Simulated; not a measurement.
# How long does r²SCAN take for LaH2?

The system is a crystal of composition LaH2. A relaxation of cell and atoms at the r²SCAN level (3 atoms, 14×14×14 k mesh) finished in 28 s, on 1 thread of an Arm Neoverse V1.

Starting cell: 3 atoms, space group Fm-3m, edges of 4.000 Å, angles of 60°, 15.08 Å³ per atom. Relaxations of cell and atoms, computed with an electronic-structure code. Settings: a 14×14×14 k mesh; no spin polarisation.
- PBE (plane waves to 420 eV with PAW): 14 s on 1 thread of an Intel Xeon Platinum 8375C (Ice Lake); relaxed volume 15.12 Å³/atom, no gap
- r²SCAN (plane waves to 500 eV with PAW): 28 s on 1 thread of an Arm Neoverse V1; relaxed volume 15.16 Å³/atom, no gap

No ratio is drawn from the two times, since the runs differ in hardware and settings.

The r²SCAN run was launched with `dft run input.yaml --threads 1 --pin off --max-ram 2560MiB --backend cpu --events-out ev --progress --plain --runs-dir out`.

Times are wall-clock times, each measured once on a shared host, where other jobs can slow it. The program was a development build of December 2026, and later builds may differ in speed. Results belong to these settings; their convergence is not shown here.
